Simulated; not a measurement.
# The cost of calculations on C3H7AlO2

C3H7AlO2 has 13 atoms, and is taken here as neutral and with spin multiplicity 1. A run at the CCSD(T)/def2-TZVPP level (295 basis functions) needed 4.1 min, on 4 threads of an AMD EPYC 9R45 (Zen 5).

Neighbour distances include: Al–O 1.71 to 1.95 Å, Al–C 1.94 Å, C–O 1.46 to 1.57 Å, C–C 1.53 Å. Single points, computed with an electronic-structure code. Hardware for each run: 4 threads of an AMD EPYC 9R45 (Zen 5).

| Method | Basis | Energy (hartree) | Correlation energy (hartree) | HOMO–LUMO gap (eV) | Dipole (D) | Wall time | Notes |
| --- | --- | --- | --- | --- | --- | --- | --- |
| PBE-D4 | def2-TZVPP (295 functions) | −511.08795 | – | 4.94 | 1.71 | 1.6 s | also forces |
| r²SCAN-D4 | def2-TZVPP (295 functions) | −511.36783 | – | 5.58 | 1.73 | 2.5 s | also forces |
| B3LYP-D4 | def2-TZVPP (295 functions) | −511.58034 | – | 6.78 | 1.66 | 3.0 s | also forces |
| PBE0-D4 | def2-TZVPP (295 functions) | −511.12520 | – | 7.23 | – | 1.8 s |  |
| ωB97X-V | def2-TZVPP (295 functions) | −511.41750 | – | 11.54 | – | 4.1 s |  |
| B2PLYP | def2-TZVPP (295 functions) | −511.21511 | – | – | – | 3.4 s | 10 frozen orbitals |
| MP2 | def2-QZVPP (565 functions) | −510.60503 | −1.13684 | – | – | 15 s | 10 frozen orbitals |
| CCSD(T) | def2-TZVPP (295 functions) | −510.58922 | −1.14092 | – | – | 4.1 min | 10 frozen orbitals |

At the same numerical settings on the same kind of machine, r²SCAN-D4/def2-TZVPP took about 1.6 times as long as PBE-D4/def2-TZVPP, and B3LYP-D4/def2-TZVPP about 1.8 times. No ratio to PBE-D4/def2-TZVPP is drawn for the other higher levels, since the runs differ in settings.

The CCSD(T)/def2-TZVPP run was launched with `dft run in.yaml --threads 4 --pin off --events-out ev --progress --plain --max-ram 10444MiB`.

Each time is the wall time of a single run on a shared host, where other jobs can slow it. The times of the program are those of a development build of December 2026. Unless noted, its times include a search for a lower state from other starts. The results hold for the settings shown, and need not be converged.
